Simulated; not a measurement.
# Pb4Te4 at 3 levels of theory: results, times and hardware

Pb4Te4 has 8 atoms, and is taken here as neutral and with spin multiplicity 3, which need not be its ground state. A run at the PBE0-D4/def2-SVP level (208 basis functions) took 73 s, on 4 threads of an Arm Neoverse V2. Every run below took under five minutes.

Neighbour distances: Pb–Te 3.06 Å. Single points, run with an electronic-structure code. Settings: def2-SVP (208 functions); unrestricted; no search from other starts; core potential. Each one ran with 4 threads of an Arm Neoverse V2.

| Method | Energy (hartree) | Wall time | Notes |
| --- | --- | --- | --- |
| PBE-D4 | −1844.07548 | 53 s | started from an earlier run |
| r²SCAN-D4 | −1844.71916 | 1.9 min | started from an earlier run |
| PBE0-D4 | −1844.00224 | 73 s |  |

No ratio to PBE-D4 is drawn for r²SCAN-D4 or PBE0-D4, because of different settings or a start from an earlier run.

The PBE0-D4 run was launched with `dft run in.yaml --threads 4 --pin off --events-out ev --progress --plain --max-ram 6963MiB`.

Each time is the wall time of a single run on a host shared with other jobs, which makes it rough. The times of the program are those of a development build of December 2026. The results hold for the settings shown, and need not be converged.
